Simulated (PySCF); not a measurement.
# What BP86 and PBE0 cost for C2H12O2Si4

C2H12O2Si4 (SMILES CC(=O)O[SiH]([SiH3])[SiH2][SiH3]) has 20 atoms, and is taken here as neutral and with spin multiplicity 1. An NMR calculation at the PBE0/pcSseg-1 level (224 basis functions) took 86 s in PySCF, on 1 thread of an Arm Neoverse N1.

Neighbour distances include: Si–Si 2.34 to 2.35 Å, Si–O 1.75 Å, C–O 1.21 to 1.33 Å, C–C 1.49 Å. NMR calculation, computed with PySCF 2.14.0 (with in-house routines). Settings: pcSseg-1 (224 functions); density fitting; continuum solvent, methanol. PBE0 took 86 s on 1 thread of an Arm Neoverse N1. Result: mean C shielding 80.9 ppm, mean H shielding 27.86 ppm, HOMO–LUMO gap 6.78 eV.

Another geometry was used too. Neighbour distances include: Si–Si 2.31 to 2.33 Å, Si–O 1.71 Å, C–O 1.21 to 1.30 Å, C–C 1.51 Å. NMR calculation, run with PySCF 2.14.0 (with in-house routines). Settings: pcSseg-1 (224 functions); density fitting. BP86 took 47 s on 1 thread of an Arm Neoverse V2. Result: mean C shielding 82.0 ppm, mean H shielding 28.25 ppm, HOMO–LUMO gap 4.70 eV.

Each time is the wall time of a single run on a host shared with other jobs, which makes it rough. The results hold for the settings shown, and need not be converged.
